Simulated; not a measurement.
# C3H5BrO: results and run times by method

C3H5BrO (SMILES CC(O)=CBr) has 10 atoms, and is taken here as neutral and with spin multiplicity 1. A run at the CCSD(T)/def2-TZVPP level (242 basis functions) took 4.5 min, on 4 threads of an Arm Neoverse V1.

Neighbour distances include: C–Br 1.89 Å, C–O 1.34 Å, C–C 1.33 to 1.49 Å, O–H 0.97 Å. Single points, run with an electronic-structure code. Hardware for each run: 4 threads of an Arm Neoverse V1.

| Method | Basis | Energy (hartree) | Correlation energy (hartree) | HOMO–LUMO gap (eV) | Dipole (D) | Wall time | Notes |
| --- | --- | --- | --- | --- | --- | --- | --- |
| LDA | def2-TZVPP (242 functions) | −2761.58936 | – | 4.66 | – | 1.3 s |  |
| BLYP-D4 | def2-TZVPP (242 functions) | −2766.74601 | – | 4.66 | – | 2.2 s |  |
| B97M-V | def2-TZVPP (242 functions) | −2766.29130 | – | 5.35 | – | 10 s |  |
| r²SCAN-D4 | def2-TZVPP (242 functions) | −2766.65214 | – | 5.22 | 1.28 | 5.5 s | also forces |
| HSE06-D4 | def2-TZVPP (242 functions) | −2766.25323 | – | 6.15 | – | 3.6 s |  |
| PBE0-D4 | def2-TZVPP (242 functions) | −2766.25941 | – | 6.93 | – | 3.4 s |  |
| r²SCAN0-D4 | def2-TZVPP (242 functions) | −2766.62659 | – | 7.26 | – | 6.0 s |  |
| B2PLYP | def2-TZVPP (242 functions) | −2766.23248 | – | – | – | 6.0 s | 13 frozen orbitals |
| MP2 | def2-QZVPP (467 functions) | −2765.29258 | −1.38074 | – | – | 29 s | 13 frozen orbitals |
| RPA@PBE | def2-TZVPP (242 functions) | −2765.37605 | −1.58035 | – | – | 7.0 s | 13 frozen orbitals |
| CCSD(T) | def2-TZVPP (242 functions) | −2764.93557 | −1.08186 | – | – | 4.5 min | 13 frozen orbitals |

With matching settings and hardware, B2PLYP/def2-TZVPP took about 4.6 times as long as LDA/def2-TZVPP, RPA@PBE/def2-TZVPP about 5.4 times and CCSD(T)/def2-TZVPP about 210 times. No ratio to LDA/def2-TZVPP is drawn for r²SCAN-D4/def2-TZVPP or MP2/def2-QZVPP, since the runs differ in settings.

The CCSD(T)/def2-TZVPP run was launched with `dft run in.yaml --threads 4 --pin off --events-out ev --progress --plain --max-ram 10444MiB`.

Times are wall-clock times, each measured once on a shared host, where other jobs can slow it. The program was a development build of December 2026, and later builds may differ in speed. Unless noted, its times include a search for a lower state from other starts. Results belong to these settings; their convergence is not shown here.
